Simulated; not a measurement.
# What PBE and B3LYP cost for C2H3B

C2H3B (SMILES B#CC) has 6 atoms, and is taken here as neutral and with spin multiplicity 1. A run at the B3LYP-D4/def2-TZVPP level (135 basis functions) finished in 0.90 s, on 2 threads of an Intel Xeon Gold 6455B.

Neighbour distances: C–C 1.44 Å, B–C 1.40 Å, C–H 1.09 to 1.11 Å. Single points, run with an electronic-structure code. Settings: def2-TZVPP (135 functions). Each one ran with 2 threads of an Intel Xeon Gold 6455B.

| Method | Energy (hartree) | HOMO–LUMO gap (eV) | Wall time |
| --- | --- | --- | --- |
| PBE-D4 | −102.51332 | – | 1.1 s |
| r²SCAN-D4 | −102.58628 | – | 1.6 s |
| B3LYP-D4 | −102.66973 | – | 0.90 s |
| PBE0-D4 | −102.51636 | 2.00 | 0.95 s |
| ωB97M-V | −102.60006 | – | 4.1 s |

With matching settings and hardware, r²SCAN-D4 took about 1.4 times as long as PBE-D4, and ωB97M-V about 3.7 times. No ratio to PBE-D4 is drawn for B3LYP-D4 or PBE0-D4, because of a very short run.

The B3LYP-D4 run was launched with `dft run in.yaml --threads 2 --pin off --events-out ev --progress --plain --max-ram 4352MiB`.

Times are wall-clock times, each measured once on a host shared with other jobs, which makes it rough. The program was a development build of December 2026, and later builds may differ in speed. Unless noted, its times include a search for a lower state from other starts. Results belong to these settings; their convergence is not shown here.
